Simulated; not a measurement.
# What PBE and PBE0 cost for Zn5H6O8

Zn5H6O8 has 19 atoms, and is taken here with a charge of +1 and with spin multiplicity 2. A run at the PBE0-D4/def2-SVP level (297 basis functions) finished in 61 s, on 4 threads of an Arm Neoverse V2.

Neighbour distances: Zn–Zn 2.67 to 2.96 Å, Zn–O 1.81 to 2.16 Å, O–H 0.97 to 0.98 Å. Single points, computed with an electronic-structure code. Settings: def2-SVP (297 functions); unrestricted; no search from other starts. Each one ran with 4 threads of an Arm Neoverse V2.

| Method | Energy (hartree) | Wall time | Notes |
| --- | --- | --- | --- |
| PBE-D4 | −9498.70578 | 20 s | started from an earlier run |
| PBE0-D4 | −9498.80256 | 61 s |  |

No ratio is drawn from the two times, since the runs differ in settings.

The PBE0-D4 run was launched with `dft run in.yaml --threads 4 --pin off --events-out ev --progress --plain --max-ram 6963MiB`.

Each time is the wall time of a single run on a host shared with other jobs, which makes it rough. The program was a development build of December 2026, and later builds may differ in speed. Results belong to these settings; their convergence is not shown here.
